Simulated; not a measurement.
# B10Sb at 9 levels of theory: results, times and hardware

B10Sb has 11 atoms, and is taken here with a charge of +1 and with spin multiplicity 1. A run at the CCSD(T)/def2-SVP level (166 basis functions) finished in 55 s, on 4 threads of an Arm Neoverse V2, building on an earlier run. Every run below took under a minute.

Neighbour distances: B–Sb 2.14 to 2.39 Å, B–B 1.54 to 2.09 Å. Single points, run with an electronic-structure code. Settings: no search from other starts. Each one ran with 4 threads of an Arm Neoverse V2.

| Method | Basis | Energy (hartree) | Correlation energy (hartree) | HOMO–LUMO gap (eV) | Wall time | Notes |
| --- | --- | --- | --- | --- | --- | --- |
| BLYP-D4 | def2-TZVP (360 functions) | −488.18839 | – | 1.60 | 7.5 s | core potential; started from an earlier run |
| PBE-D4 | def2-TZVP (360 functions) | −487.97658 | – | 1.60 | 7.0 s | core potential; started from an earlier run; also forces |
| r²SCAN-D4 | def2-TZVP (360 functions) | −488.27865 | – | 1.79 | 12 s | core potential; started from an earlier run |
| HF | STO-3G (77 functions) | −6494.46970 | – | 8.10 | 0.60 s |  |
| BHLYP-D4 | def2-TZVP (360 functions) | −488.10557 | – | 4.56 | 15 s | core potential; started from an earlier run |
| PBE0-D4 | def2-TZVP (360 functions) | −488.01197 | – | 3.07 | 10 s | core potential; started from an earlier run |
| ωB97X-V | def2-TZVP (360 functions) | −488.22331 | – | 6.86 | 23 s | core potential; started from an earlier run |
| MP2 | def2-TZVP (360 functions) | −486.90416 | −1.33739 | – | 12 s | 14 frozen orbitals; core potential; started from an earlier run |
| CCSD(T) | def2-SVP (166 functions) | −486.34950 | −1.04659 | – | 55 s | 14 frozen orbitals; core potential; started from an earlier run |

No ratio to PBE-D4/def2-TZVP is drawn for the higher levels, since the runs differ in settings.

The CCSD(T)/def2-SVP run was launched with `dft run in.yaml --threads 4 --pin off --events-out ev --progress --plain --max-ram 4787MiB`.

Each time is the wall time of a single run on a host shared with other jobs, which makes it rough. The program was a development build of December 2026, and later builds may differ in speed. The results hold for the settings shown, and need not be converged.
